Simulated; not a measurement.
# Timings for C2H9NSSi: LDA, CCSD(T) and more

C2H9NSSi (SMILES NCSC[SiH3]) has 14 atoms, and is taken here as neutral and with spin multiplicity 1. A run at the CCSD(T)/def2-SVP level (123 basis functions) finished in 24 s, on 4 threads of an AMD EPYC 7571. Every run below took under a minute.

Neighbour distances include: C–S 1.81 to 1.84 Å, Si–C 1.88 Å, C–N 1.43 Å, Si–H 1.48 to 1.49 Å. Single points, computed with an electronic-structure code. Each one ran with 4 threads of an AMD EPYC 7571.

| Method | Basis | Energy (hartree) | Correlation energy (hartree) | HOMO–LUMO gap (eV) | Dipole (D) | Wall time | Notes |
| --- | --- | --- | --- | --- | --- | --- | --- |
| LDA | def2-TZVPP (303 functions) | −820.36720 | – | 4.30 | – | 4.1 s |  |
| revPBE-D4 | def2-TZVPP (303 functions) | −823.98727 | – | 4.45 | – | 7.0 s |  |
| B97M-V | def2-TZVPP (303 functions) | −823.94389 | – | 4.93 | – | 30 s |  |
| r²SCAN-D4 | def2-TZVPP (303 functions) | −823.99413 | – | 4.98 | 0.73 | 18 s | also forces |
| CAM-B3LYP-D4 | def2-TZVPP (303 functions) | −824.08047 | – | 8.78 | – | 14 s |  |
| HSE06-D4 | def2-TZVPP (303 functions) | −823.69032 | – | 5.72 | – | 13 s |  |
| PBE0-D4 | def2-TZVPP (303 functions) | −823.71316 | – | 6.49 | – | 12 s |  |
| B2PLYP | def2-TZVPP (303 functions) | −823.75516 | – | – | – | 21 s | 13 frozen orbitals |
| MP2 | def2-TZVPP (303 functions) | −822.82286 | −0.87257 | – | – | 15 s | 13 frozen orbitals |
| RPA@PBE | def2-TZVPP (303 functions) | −823.38290 | −1.49501 | – | – | 20 s | 13 frozen orbitals |
| CCSD(T) | def2-SVP (123 functions) | −822.33818 | −0.78620 | – | – | 24 s | 13 frozen orbitals |

On like hardware and at like settings, B2PLYP/def2-TZVPP took about 5.0 times as long as LDA/def2-TZVPP, MP2/def2-TZVPP about 3.6 times and RPA@PBE/def2-TZVPP about 4.8 times. No ratio to LDA/def2-TZVPP is drawn for r²SCAN-D4/def2-TZVPP or CCSD(T)/def2-SVP, since the runs differ in settings.

The CCSD(T)/def2-SVP run was launched with `dft run in.yaml --threads 4 --pin off --events-out ev --progress --plain --max-ram 10444MiB`.

Times are wall-clock times, each measured once on a shared host, where other jobs can slow it. The program was a development build of December 2026, and later builds may differ in speed. Unless noted, its times include a search for a lower state from other starts. The results hold for the settings shown, and need not be converged.
